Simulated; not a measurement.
# What HF and r²SCAN cost for GaSiN2H7O

GaSiN2H7O has 12 atoms, and is taken here as neutral and with spin multiplicity 1. A run at the r²SCAN-D4/def2-SVP level (127 basis functions) took 3.6 s, on 2 threads of an Arm Neoverse V2. Every run below took under ten seconds.

Neighbour distances include: Ga–O 1.79 Å, Ga–N 2.25 Å, Si–O 1.60 Å, Si–N 1.76 Å. Single points, computed with an electronic-structure code. Hardware for each run: 2 threads of an Arm Neoverse V2.

| Method | Basis | Energy (hartree) | HOMO–LUMO gap (eV) | Wall time | Notes |
| --- | --- | --- | --- | --- | --- |
| r²SCAN-D4 | def2-SVP (127 functions) | −2402.73058 | 6.11 | 3.6 s | no search from other starts |
| HF | STO-3G (49 functions) | −2371.93912 | – | 0.32 s |  |

No ratio is drawn from the two times, since the runs differ in settings.

The r²SCAN-D4/def2-SVP run was launched with `dft run input.yaml --threads 2 --pin off --max-ram 6090MiB --events-out events.jsonl --progress --plain --runs-dir runs`.

Each time is the wall time of a single run on a host shared with other jobs, which makes it rough. The times of the program are those of a development build of December 2026. Unless noted, its times include a search for a lower state from other starts. Results belong to these settings; their convergence is not shown here.
